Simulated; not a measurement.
# Timings for ZrO2: PBE and r²SCAN

The system is a crystal of composition ZrO2. A relaxation of cell and atoms at the r²SCAN level (6 atoms, 6×6×6 k mesh) finished in 2.6 min, on 1 thread of an Intel Xeon Platinum 8488C (Sapphire Rapids). Every run below took under five minutes.

Starting cell: 6 atoms, space group I-42d, edges of 5.863 Å, angles of 121.5°, 121.5° and 87.4°, 23.19 Å³ per atom. Relaxation of cell and atoms, run with an electronic-structure code. Settings: plane waves to 500 eV with PAW; a 6×6×6 k mesh; no spin polarisation. r²SCAN took 2.6 min on 1 thread of an Intel Xeon Platinum 8488C (Sapphire Rapids). Result: relaxed volume 30.72 Å³/atom, gap 5.28 eV.

Starting cell: 6 atoms, space group I-42d, edges of 5.929 Å, angles of 121.2°, 121.2° and 87.9°, 24.10 Å³ per atom. Relaxation of cell and atoms, run with an electronic-structure code. Settings: plane waves to 420 eV with PAW; a 6×6×6 k mesh; no spin polarisation. PBE took 98 s on 1 thread of an Arm Neoverse V2. Result: relaxed volume 31.09 Å³/atom, gap 4.69 eV.

The r²SCAN run was launched with `dft run input.yaml --threads 1 --pin off --max-ram 2560MiB --backend cpu --events-out ev --progress --plain --runs-dir out`.

Each time is the wall time of a single run on a shared host, where other jobs can slow it. The program was a development build of December 2026, and later builds may differ in speed. Gaps are read on the k mesh, which can miss the band edges. The results hold for the settings shown, and need not be converged.
